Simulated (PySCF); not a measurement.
# C5H3F3S: results and run times by method

C5H3F3S (SMILES C#CC=CSC(F)(F)F) has 12 atoms, and is taken here as neutral and with spin multiplicity 1. An NMR calculation at the PBE0/pcSseg-1 level (175 basis functions) finished in 27 s in PySCF, on 1 thread of an Arm Neoverse V1.

Neighbour distances: C–S 1.76 to 1.83 Å, C–F 1.33 to 1.34 Å, C–C 1.20 to 1.41 Å, C–H 1.05 to 1.08 Å. NMR calculations, run with PySCF 2.14.0 (with in-house routines). Settings: pcSseg-1 (175 functions); density fitting. Each one ran with 1 thread of an Arm Neoverse V1.

| Method | Mean C shielding (ppm) | Mean H shielding (ppm) | HOMO–LUMO gap (eV) | Wall time | Notes |
| --- | --- | --- | --- | --- | --- |
| PBE0 | 71.3 | 26.49 | 5.55 | 27 s | also field gradients and fields on a grid |
| WP04 | 60.6 | 27.00 | 4.66 | 33 s |  |

No ratio is drawn from the two times, since the runs differ in settings.

Each time is the wall time of a single run on a shared host, where other jobs can slow it. The results hold for the settings shown, and need not be converged.
